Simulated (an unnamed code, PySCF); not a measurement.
# The cost of calculations on C3H8ClFSi

C3H8ClFSi (SMILES CC(Cl)C[SiH2]F) has 14 atoms, and is taken here as neutral and with spin multiplicity 1. A run at the CCSD(T)/def2-SVP level (132 basis functions) finished in 16 s in the unnamed code, on 4 threads of an Arm Neoverse V1.

Neighbour distances include: C–Cl 1.84 Å, Si–F 1.64 Å, Si–C 1.89 Å, C–C 1.52 Å. Single points, computed with the unnamed code. Each run used 4 threads of an Arm Neoverse V1.
- MP2 (def2-TZVPP, 320 functions; 14 frozen orbitals): 7.2 s; energy −967.40989 hartree, correlation energy −1.08843 hartree
- CCSD(T) (def2-SVP, 132 functions; 14 frozen orbitals): 16 s; energy −966.73733 hartree, correlation energy −0.93834 hartree

No ratio is drawn from the two times, since the runs differ in settings.

Another geometry was used too. Neighbour distances include: C–Cl 1.80 Å, Si–F 1.62 Å, Si–C 1.90 Å, C–C 1.52 Å. NMR calculation with field gradients, computed with PySCF 2.14.0 (with in-house routines). Settings: pcSseg-1 (156 functions); density fitting; PBE0. Result: mean C shielding 145.7 ppm, mean H shielding 28.93 ppm, HOMO–LUMO gap 9.01 eV.

Another geometry was used too. Neighbour distances include: C–Cl 1.81 Å, Si–F 1.61 Å, Si–C 1.90 Å, C–C 1.52 Å. Single point, run with the unnamed code. Settings: def2-SVP (132 functions); no search from other starts. r²SCAN-D4 took 1.9 s on 4 threads of an Arm Neoverse V1. Result: energy −968.16011 hartree.

The CCSD(T)/def2-SVP run was launched with `dft run input.yaml --threads 4 --pin off --max-ram 7830MiB --events-out events.jsonl --progress --plain --runs-dir runs`.

Times are wall-clock times, each measured once on a host shared with other jobs, which makes it rough. The times of the unnamed code are those of a development build of December 2026. Unless noted, its times include a search for a lower state from other starts. Results belong to these settings; their convergence is not shown here.
